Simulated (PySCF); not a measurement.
# Timings for C5H8O2: BLYP and PBE0

C5H8O2 (SMILES C=CC1OCCO1) has 15 atoms, and is taken here as neutral and with spin multiplicity 1. A TDDFT calculation at the PBE0/def2-SVPD level (210 basis functions) took 31 s in PySCF, on 1 thread of an Intel Xeon Platinum 8375C (Ice Lake).

Neighbour distances: C–O 1.40 to 1.41 Å, C–C 1.32 to 1.55 Å, C–H 1.08 to 1.10 Å. TDDFT calculations with polarisability, run with PySCF 2.14.0 (with in-house routines). Settings: density fitting. Each run used 1 thread of an Intel Xeon Platinum 8375C (Ice Lake).

| Method | Basis | Lowest singlet excitation (eV) | HOMO–LUMO gap (eV) | Wall time | Notes |
| --- | --- | --- | --- | --- | --- |
| BLYP | IGLO-II (202 functions) | 5.15 | 5.08 | 31 s | 1 singlet and 5 triplets |
| PBE0 | def2-SVPD (210 functions) | 6.25 | 7.65 | 31 s | 6 singlets and 2 triplets |

No ratio is drawn from the two times, since the runs differ in settings.

Times are wall-clock times, each measured once on a host shared with other jobs, which makes it rough. The results hold for the settings shown, and need not be converged.
